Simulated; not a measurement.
# How long does CCSD(T) take for Al2B2?

Al2B2 has 4 atoms, and is taken here as neutral and with spin multiplicity 5, which need not be its ground state. A run at the CCSD(T)/def2-TZVPP level (146 basis functions) needed 24 s, on 2 threads of an Arm Neoverse V2, building on an earlier run.

Neighbour distances: Al–B 2.09 Å, B–B 1.68 Å. Single points, run with an electronic-structure code. Settings: unrestricted; no search from other starts. Each one ran with 2 threads of an Arm Neoverse V2.

| Method | Basis | Energy (hartree) | Correlation energy (hartree) | Wall time | Notes |
| --- | --- | --- | --- | --- | --- |
| PBE-D4 | def2-TZVP (136 functions) | −534.03455 | – | 2.9 s | started from an earlier run |
| revPBE-D4 | def2-TZVP (136 functions) | −534.27830 | – | 2.9 s | started from an earlier run |
| r²SCAN-D4 | def2-TZVP (136 functions) | −534.29316 | – | 7.0 s | started from an earlier run |
| HF | STO-3G (28 functions) | −526.42318 | – | 0.15 s |  |
| B3LYP-D4 | def2-TZVP (136 functions) | −534.41511 | – | 3.6 s | started from an earlier run |
| CAM-B3LYP-D4 | def2-TZVP (136 functions) | −534.32132 | – | 4.1 s | started from an earlier run |
| PBE0-D4 | def2-TZVP (136 functions) | −534.07971 | – | 3.6 s | started from an earlier run |
| MP2 | def2-TZVP (136 functions) | −533.30233 | −0.27809 | 1.8 s | 12 frozen orbitals; started from an earlier run |
| RPA@PBE | def2-TZVP (136 functions) | −533.51102 | −0.52674 | 3.7 s | 12 frozen orbitals; started from an earlier run |
| CCSD(T) | def2-TZVPP (146 functions) | −533.35148 | −0.32714 | 24 s | 12 frozen orbitals; started from an earlier run |

No ratio to PBE-D4/def2-TZVP is drawn for the higher levels, because of different settings or a start from an earlier run.

The CCSD(T)/def2-TZVPP run was launched with `dft run in.yaml --threads 2 --pin off --events-out ev --progress --plain --max-ram 4352MiB`.

Times are wall-clock times, each measured once on a shared host, where other jobs can slow it. The program was a development build of December 2026, and later builds may differ in speed. The results hold for the settings shown, and need not be converged.
